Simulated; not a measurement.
# How long does CCSD(T) take for C2H2SiZn2?

C2H2SiZn2 (SMILES C1=C[Si]12[Zn][Zn]2) has 7 atoms, and is taken here as neutral and with spin multiplicity 1. A run at the CCSD(T)/def2-SVP level (118 basis functions) needed 29 s, on 2 threads of an Arm Neoverse V2. Every run below took under a minute.

Neighbour distances include: Zn–Zn 2.52 Å, Zn–Si 2.60 Å, Si–C 1.86 Å, C–C 1.34 Å. Single points, computed with an electronic-structure code. Each one ran with 2 threads of an Arm Neoverse V2.
- PBE0 (def2-TZVPD, 237 functions; also forces): 13 s; energy −3924.93485 hartree, HOMO–LUMO gap 4.12 eV, dipole 0.56 D
- MP2 (def2-TZVPP, 260 functions; 17 frozen orbitals): 14 s; energy −3923.45115 hartree, correlation energy −2.09805 hartree
- CCSD(T) (def2-SVP, 118 functions; 17 frozen orbitals): 29 s; energy −3921.77967 hartree, correlation energy −1.10407 hartree

No ratio to PBE0/def2-TZVPD is drawn for MP2/def2-TZVPP or CCSD(T)/def2-SVP, since the runs differ in settings.

Another geometry was used too. Neighbour distances include: Zn–Zn 2.72 Å, Zn–Si 2.55 Å, Si–C 1.89 Å, C–C 1.33 Å. Single point, run with an electronic-structure code. Settings: def2-SVP (118 functions); no search from other starts. r²SCAN-D4 took 2.5 s on 2 threads of an Arm Neoverse V2. Result: energy −3924.81628 hartree.

The CCSD(T)/def2-SVP run was launched with `dft run input.yaml --threads 2 --pin off --max-ram 4350MiB --events-out events.jsonl --progress --plain --runs-dir runs`.

Each time is the wall time of a single run on a host shared with other jobs, which makes it rough. The times of the program are those of a development build of December 2026. Unless noted, its times include a search for a lower state from other starts. Results belong to these settings; their convergence is not shown here.
